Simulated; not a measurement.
The cost of calculations on InBiO4

The system is a crystal of composition InBiO4. A run at the r²SCAN level (6 atoms, 10×10×10 k mesh) needed 42 s, on 1 thread of an Intel Xeon at 2.7 GHz. Every run below took under a minute.

Starting cell: 6 atoms, space group I-4m2, edges of 5.929 Å, angles of 138.5°, 138.5° and 60.2°, 15.11 Å³ per atom. Relaxation of cell and atoms, computed with an electronic-structure code. Settings: plane waves to 420 eV with PAW; a 4×4×4 k mesh; no spin polarisation. PBE took 22 s on 1 thread of an Intel Xeon at 2.7 GHz. Result: relaxed volume 15.80 Å³/atom, no gap.

Another cell: 6 atoms, space group I-4m2, edges of 6.150 Å, angles of 140.1°, 140.1° and 57.8°, 15.84 Å³ per atom. Single point with forces and stress, run with an electronic-structure code. Settings: plane waves to 500 eV with PAW; a 10×10×10 k mesh; no spin polarisation. r²SCAN took 42 s on 1 thread of an Intel Xeon at 2.7 GHz. Result: gap 0.32 eV, pressure −5.4 GPa, largest force 0.250 eV/Å.

The r²SCAN run was launched with:
    dft run input.yaml --threads 1 --pin off --max-ram 2560MiB --backend cpu --events-out ev --progress --plain --runs-dir out

Times are wall-clock times, each measured once on a shared host, where other jobs can slow it. The times of the program are those of a development build of December 2026. Gaps are read on the k mesh, which can miss the band edges. The 4×4×4 mesh is coarse, and a denser one would cost more. The results hold for the settings shown, and need not be converged.
